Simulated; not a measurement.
# Timings for CH3AlSSi: PBE, CCSD(T) and more

CH3AlSSi has 7 atoms, and is taken here as neutral and with spin multiplicity 1. A run at the CCSD(T)/def2-TZVPP level (199 basis functions) took 49 s, on 2 threads of an Arm Neoverse V2. Every run below took under a minute.

Neighbour distances include: Si–S 2.11 Å, Si–C 1.70 Å, Al–C 1.95 Å, S–H 1.34 Å. Single points, run with an electronic-structure code. Settings: def2-TZVPP (199 functions). Hardware for each run: 2 threads of an Arm Neoverse V2.

| Method | Energy (hartree) | Correlation energy (hartree) | HOMO–LUMO gap (eV) | Wall time | Notes |
| --- | --- | --- | --- | --- | --- |
| PBE-D4 | −969.53048 | – | – | 2.7 s |  |
| r²SCAN-D4 | −969.92299 | – | – | 6.0 s |  |
| B3LYP-D4 | −970.10606 | – | – | 3.4 s |  |
| PBE0-D4 | −969.61157 | – | 3.88 | 4.0 s |  |
| ωB97M-V | −969.95499 | – | – | 12 s |  |
| CCSD(T) | −968.58430 | −0.58487 | – | 49 s | 16 frozen orbitals |

With matching settings and hardware, r²SCAN-D4 took about 2.2 times as long as PBE-D4, ωB97M-V about 4.4 times and CCSD(T) about 18 times.

The CCSD(T) run was launched with `dft run in.yaml --threads 2 --pin off --events-out ev --progress --plain --max-ram 4352MiB`.

Each time is the wall time of a single run on a shared host, where other jobs can slow it. The program was a development build of December 2026, and later builds may differ in speed. Unless noted, its times include a search for a lower state from other starts. Results belong to these settings; their convergence is not shown here.
